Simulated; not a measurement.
# BGeSiH5 at 2 levels of theory: results, times and hardware

BGeSiH5 (SMILES [SiH3][BH][GeH]) has 8 atoms, and is taken here as neutral and with spin multiplicity 3, which need not be its ground state. A run at the r²SCAN-D4/def2-SVP level (89 basis functions) needed 2.5 s, on 2 threads of an Arm Neoverse V2.

Neighbour distances include: B–Ge 1.98 Å, B–Si 1.95 Å, Ge–H 1.61 Å, Si–H 1.47 to 1.48 Å. Single points, computed with an electronic-structure code. Settings: unrestricted. Each one ran with 2 threads of an Arm Neoverse V2.
- r²SCAN-D4 (def2-SVP, 89 functions; no search from other starts): 2.5 s; energy −2393.82475 hartree
- HF (STO-3G, 37 functions): 0.18 s; energy −2364.54052 hartree

No ratio is drawn from the two times, since the runs differ in settings.

The r²SCAN-D4/def2-SVP run was launched with `dft run input.yaml --threads 2 --pin off --max-ram 4350MiB --events-out events.jsonl --progress --plain --runs-dir runs`.

Each time is the wall time of a single run on a host shared with other jobs, which makes it rough. The program was a development build of December 2026, and later builds may differ in speed. Unless noted, its times include a search for a lower state from other starts. Results belong to these settings; their convergence is not shown here.
